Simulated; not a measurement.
# What r²SCAN and CCSD(T) cost for C5H6BrN

C5H6BrN (SMILES N#CC1CCC1Br) has 13 atoms, and is taken here as neutral and with spin multiplicity 1. A run at the CCSD(T)/def2-SVP level (146 basis functions) needed 80 s, on 2 threads of an Arm Neoverse V1. Every run below took under five minutes.

Neighbour distances: C–Br 1.95 Å, C–N 1.17 Å, C–C 1.46 to 1.57 Å, C–H 1.11 Å. Single points, run with an electronic-structure code. Each one ran with 2 threads of an Arm Neoverse V1.

| Method | Basis | Energy (hartree) | Correlation energy (hartree) | Wall time | Notes |
| --- | --- | --- | --- | --- | --- |
| MP2 | def2-TZVPP (318 functions) | −2821.03252 | −1.28649 | 21 s | 15 frozen orbitals |
| CCSD(T) | def2-SVP (146 functions) | −2820.30090 | −1.14626 | 80 s | 15 frozen orbitals |

No cost ratio is given, since the runs differ in settings.

Another geometry was used too. Neighbour distances: C–Br 1.96 Å, C–N 1.14 Å, C–C 1.44 to 1.55 Å, C–H 1.09 Å. Single point, run with an electronic-structure code. Settings: def2-SVP (146 functions); no search from other starts. r²SCAN-D4 took 4.5 s on 2 threads of an Arm Neoverse V1. Result: energy −2822.35115 hartree, HOMO–LUMO gap 5.82 eV.

The CCSD(T)/def2-SVP run was launched with `dft run input.yaml --threads 2 --pin off --max-ram 5220MiB --events-out events.jsonl --progress --plain --runs-dir runs`.

Times are wall-clock times, each measured once on a host shared with other jobs, which makes it rough. The times of the program are those of a development build of December 2026. Unless noted, its times include a search for a lower state from other starts. Results belong to these settings; their convergence is not shown here.
